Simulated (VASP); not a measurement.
Mg: results and run times by method

The system is a crystal of composition Mg. A run at the r²SCAN level (2 atoms, 9×9×9 k mesh) took 93 s in VASP, with 1 MPI rank on an Intel Xeon.

Cell: 2 atoms, space group Fd-3m, edges of 4.847 Å, angles of 60°, 40.27 Å³ per atom. Single points, computed with VASP 6.6.1. Settings: a 9×9×9 k mesh; no spin polarisation.

Method  Basis             Gap (eV)  Pressure (GPa)  Wall time  Hardware
PBE     PAW (Mg), 520 eV  none      0.0             17 s       1 MPI rank, AMD EPYC 7R13 (Zen 3)
r²SCAN  PAW (Mg), 660 eV  none      −0.1            93 s       1 MPI rank, Intel Xeon

No cost ratio is given, since the runs differ in hardware and settings. The time of r²SCAN includes a first step with PBE, which took 24 s.

Starting cell: 2 atoms, space group Fd-3m, edges of 4.875 Å, angles of 60°, 40.97 Å³ per atom. Relaxation of cell and atoms, computed with VASP 6.6.1. Settings: plane waves to 600 eV with PAW (Mg); a 14×14×14 k mesh; no spin polarisation. r²SCAN took 7.0 min with 1 MPI rank on an Intel Xeon Platinum 8259CL (Cascade Lake). Result: relaxed volume 40.07 Å³/atom, no gap.

The time of r²SCAN includes a first step with PBE, which took 36 s.

Each step of the r²SCAN (single point) run was launched with:
    mpirun -np 1 vasp_std > vasp.out

Each time is the wall time of a single run on a shared host, where other jobs can slow it. The results hold for the settings shown, and need not be converged.
